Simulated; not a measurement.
# How long does HSE06 take for CuIn15P15?

The system is a supercell of composition CuIn15P15. A run at the HSE06 level (31 atoms, 1×1×1 shifted k mesh) needed 86 s, on 8 threads of an Intel Xeon 6975P-C (Granite Rapids), building on an earlier run.

Cell: 31 atoms, edges of 10.233 Å, angles of 109.5°, 26.61 Å³ per atom. Single points with forces, computed with an electronic-structure code. Settings: a 1×1×1 shifted k mesh; spin-polarised; total moment held. Each one ran with 8 threads of an Intel Xeon 6975P-C (Granite Rapids).

| Method | Basis | Gap (eV) | Largest force (eV/Å) | Net moment (μB) | Wall time | Notes |
| --- | --- | --- | --- | --- | --- | --- |
| PBE | PAW (an earlier set), 550 eV | 0.15 | 0.019 | 1.00 | 8.9 s |  |
| r²SCAN | PAW (an earlier set), 500 eV | 0.28 | 0.121 | 1.00 | 13 s |  |
| HSE06 | PAW (an earlier set), 420 eV | – | 0.314 | – | 86 s | started from an earlier run; also populations, field gradients and analysis of states |

No ratio to PBE is drawn for r²SCAN or HSE06, since the runs differ in settings. At one k point in this cell, the results of HSE06 may be off.

The HSE06 run was launched with `dft run input.yaml --threads 8 --pin off --max-ram 18841MiB --backend cpu --events-out ev --progress --plain --runs-dir out`.

Each time is the wall time of a single run on a shared host, where other jobs can slow it. The times of the program are those of a development build of December 2026. With spin, its times can include a search for a lower state. Gaps lie between the cell's highest filled and lowest empty level on the k mesh. The 1×1×1 mesh is coarse, and a denser one would cost more. The results hold for the settings shown, and need not be converged.
